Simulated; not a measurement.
# C2H6In at 2 levels of theory: results, times and hardware

C2H6In (SMILES [CH2-][InH][CH3]) has 9 atoms, and is taken here with a charge of −1 and with spin multiplicity 1. A run at the r²SCAN-D4/def2-SVPD level (120 basis functions) needed 1.7 s, on 2 threads of an Arm Neoverse V2.

Neighbour distances: In–C 2.17 to 2.32 Å, In–H 1.96 Å, C–H 1.09 to 1.12 Å. Single points, run with an electronic-structure code. Each run used 2 threads of an Arm Neoverse V2.
- r²SCAN-D4 (def2-SVPD, 120 functions; no search from other starts; core potential): 1.7 s; energy −269.84540 hartree
- HF (STO-3G, 43 functions): 0.24 s; energy −5760.88520 hartree

No ratio is drawn from the two times, since the runs differ in settings.

The r²SCAN-D4/def2-SVPD run was launched with `dft run input.yaml --threads 2 --pin off --max-ram 4350MiB --events-out events.jsonl --progress --plain --runs-dir runs`.

Times are wall-clock times, each measured once on a shared host, where other jobs can slow it. The program was a development build of December 2026, and later builds may differ in speed. Unless noted, its times include a search for a lower state from other starts. Results belong to these settings; their convergence is not shown here.
